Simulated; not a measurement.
# What PBE0 and PBE0-DH cost for CH5ClMoN2O

CH5ClMoN2O has 11 atoms, and is taken here with a charge of −1 and with spin multiplicity 2. A run at the PBE0-DH/def2-TZVPD level (282 basis functions) finished in 82 s, on 4 threads of an Arm Neoverse V2. Every run below took under five minutes.

Neighbour distances include: Mo–Cl 2.30 Å, Mo–O 1.86 Å, Mo–N 1.72 Å, C–O 1.39 Å. Single point, run with an electronic-structure code. Settings: def2-SVPD (184 functions); unrestricted; no search from other starts; core potential. PBE0 took 11 s on 2 threads of an Arm Neoverse V2. Result: energy −753.64425 hartree.

Another geometry was used too. Neighbour distances include: Mo–Cl 2.45 Å, Mo–O 1.73 Å, Mo–N 1.62 to 1.79 Å, Mo–C 2.83 Å. No bond of normal length joins CH4ClMoN2O and H, which come within 1.46 Å. The geometry need not be a minimum. Single point with forces, run with an electronic-structure code. Settings: def2-TZVPD (282 functions); unrestricted; core potential. PBE0-DH (9 frozen orbitals) took 82 s on 4 threads of an Arm Neoverse V2. Result: energy −753.82564 hartree.

The PBE0-DH/def2-TZVPD run was launched with `dft run in.yaml --threads 4 --pin off --events-out ev --progress --plain --max-ram 11315MiB`.

Each time is the wall time of a single run on a host shared with other jobs, which makes it rough. The program was a development build of December 2026, and later builds may differ in speed. Unless noted, its times include a search for a lower state from other starts. The results hold for the settings shown, and need not be converged.
